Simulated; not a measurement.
# Timings for C2H6ClFSi: BLYP, CCSD(T) and more

C2H6ClFSi (SMILES CC(Cl)[SiH2]F) has 11 atoms, and is taken here as neutral and with spin multiplicity 1. A run at the CCSD(T)/def2-TZVPP level (261 basis functions) needed 3.3 min, on 4 threads of an Arm Neoverse V1. Every run below took under five minutes.

Neighbour distances include: C–Cl 1.81 Å, Si–F 1.60 Å, Si–C 1.88 Å, C–C 1.51 Å. Single points, run with an electronic-structure code. Each run used 4 threads of an Arm Neoverse V1.

| Method | Basis | Energy (hartree) | Correlation energy (hartree) | HOMO–LUMO gap (eV) | Dipole (D) | Wall time | Notes |
| --- | --- | --- | --- | --- | --- | --- | --- |
| BLYP-D4 | def2-TZVPP (261 functions) | −929.48108 | – | 5.96 | – | 2.3 s |  |
| revPBE-D4 | def2-TZVPP (261 functions) | −929.34347 | – | 6.00 | – | 2.3 s |  |
| B97M-V | def2-TZVPP (261 functions) | −929.29827 | – | 6.63 | – | 11 s |  |
| r²SCAN-D4 | def2-TZVPP (261 functions) | −929.38093 | – | – | 1.08 | 5.5 s | also forces |
| BHLYP-D4 | def2-TZVPP (261 functions) | −929.45222 | – | 10.54 | – | 3.6 s |  |
| HSE06-D4 | def2-TZVPP (261 functions) | −929.04154 | – | 7.52 | – | 3.9 s |  |
| PBE0-D4 | def2-TZVPP (261 functions) | −929.06551 | – | 8.31 | – | 3.6 s |  |
| B2PLYP | def2-TZVPP (261 functions) | −929.14791 | – | – | – | 6.5 s | 13 frozen orbitals |
| MP2 | def2-QZVPP (491 functions) | −928.28958 | −0.98804 | – | – | 33 s | 13 frozen orbitals |
| RPA@PBE | def2-TZVPP (261 functions) | −928.71342 | −1.50423 | – | – | 6.0 s | 13 frozen orbitals |
| CCSD(T) | def2-TZVPP (261 functions) | −928.26928 | −0.99834 | – | – | 3.3 min | 13 frozen orbitals |

On like hardware and at like settings, B2PLYP/def2-TZVPP took about 2.8 times as long as BLYP-D4/def2-TZVPP, RPA@PBE/def2-TZVPP about 2.6 times and CCSD(T)/def2-TZVPP about 84 times. No ratio to BLYP-D4/def2-TZVPP is drawn for r²SCAN-D4/def2-TZVPP or MP2/def2-QZVPP, since the runs differ in settings.

The CCSD(T)/def2-TZVPP run was launched with `dft run in.yaml --threads 4 --pin off --events-out ev --progress --plain --max-ram 10444MiB`.

Times are wall-clock times, each measured once on a host shared with other jobs, which makes it rough. The times of the program are those of a development build of December 2026. Unless noted, its times include a search for a lower state from other starts. Results belong to these settings; their convergence is not shown here.
